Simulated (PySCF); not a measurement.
How long does CAM-B3LYP take for C3H11NdO4?

C3H11NdO4 has 19 atoms, and is taken here as neutral and with spin multiplicity 1. A run at the CAM-B3LYP level (186 basis functions) took 17 s in PySCF, on 4 threads of an Arm Neoverse V2, building on an earlier run. Every run below took under a minute.

Neighbour distances: Nd–O 2.13 to 2.53 Å, C–O 1.37 to 1.38 Å, O–H 0.96 Å, C–H 1.11 Å. Single points with forces, computed with PySCF 2.14.0. Settings: Nd lcecp-1-SVP with ECP49, O def2-SVP, C def2-SVP, H def2-SVP (186 functions); density fitting; 3 f electrons in the core, outside the multiplicity; started from an earlier run. Each run used 4 threads of an Arm Neoverse V2.

Method     Energy (hartree)  HOMO–LUMO gap (eV)  Dipole (D)  Wall time
TPSS       −455.68099        3.77                5.33        22 s
CAM-B3LYP  −455.40987        7.78                5.47        17 s

No ratio is drawn from the two times, because of a start from an earlier run.

The CAM-B3LYP run was launched with:
    OMP_NUM_THREADS=4 python run.py

Each time is the wall time of a single run on a host shared with other jobs, which makes it rough. The results hold for the settings shown, and need not be converged.
